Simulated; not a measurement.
# What PBE and r²SCAN cost for RuPt3

The system is a crystal of composition RuPt3. A run at the r²SCAN level (4 atoms, 12×12×12 k mesh) took 3.8 min, on 1 thread of an Intel Xeon 6975P-C (Granite Rapids). Every run below took under five minutes.

Cell: 4 atoms, space group Pm-3m, edges of 3.929 Å, angles of 90°, 15.16 Å³ per atom. Single points with forces, stress, bands on a path, DOS, Bader charges, populations and fields on a grid, run with an electronic-structure code. Settings: a 12×12×12 k mesh. Each one ran with 1 thread of an Intel Xeon 6975P-C (Granite Rapids).
- LDA (plane waves to 420 eV with PAW; no spin polarisation): 27 s; no gap, pressure −15.6 GPa
- PBE (plane waves to 420 eV with PAW; no spin polarisation; started from an earlier run): 28 s; no gap, pressure 0.0 GPa
- r²SCAN (plane waves to 500 eV with PAW; spin-polarised): 3.8 min; no gap, pressure −5.9 GPa

No ratio to PBE is drawn for r²SCAN, since the runs differ in settings.

The r²SCAN run was launched with `dft run input.yaml --threads 1 --pin off --max-ram 2560MiB --backend cpu --events-out ev --progress --plain --runs-dir out`.

Each time is the wall time of a single run on a shared host, where other jobs can slow it. The times of the program are those of a development build of December 2026. With spin, its times can include a search for a lower state. Some runs may not have reached the lowest state. The results hold for the settings shown, and need not be converged.
